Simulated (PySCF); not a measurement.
What ωB97X-D and PBE0 cost for C6H9NS

C6H9NS (SMILES CCCc1ccsn1) has 17 atoms, and is taken here as neutral and with spin multiplicity 1. An NMR calculation at the PBE0/pcSseg-1 level (188 basis functions) finished in 68 s in PySCF, on 1 thread of an Intel Xeon at 2.5 GHz. Every run below took under five minutes.

Neighbour distances include: N–S 1.66 Å, C–S 1.71 Å, C–N 1.32 Å, C–C 1.37 to 1.53 Å. TDDFT calculation with polarisability, computed with PySCF 2.14.0 (with in-house routines). Settings: def2-SVPD (239 functions); density fitting; continuum solvent, acetonitrile. ωB97X-D (6 singlets) took 1.7 min on 1 thread of an Intel Xeon at 2.5 GHz. Result: lowest singlet excitation 5.59 eV, HOMO–LUMO gap 9.92 eV.

The geometry is the same as above. NMR calculation, computed with PySCF 2.14.0 (with in-house routines). Settings: pcSseg-1 (188 functions); density fitting; continuum solvent, chloroform. PBE0 took 68 s on 1 thread of an Intel Xeon at 2.5 GHz. Result: mean C shielding 94.3 ppm, mean H shielding 28.22 ppm, HOMO–LUMO gap 6.49 eV.

Times are wall-clock times, each measured once on a shared host, where other jobs can slow it. The results hold for the settings shown, and need not be converged.
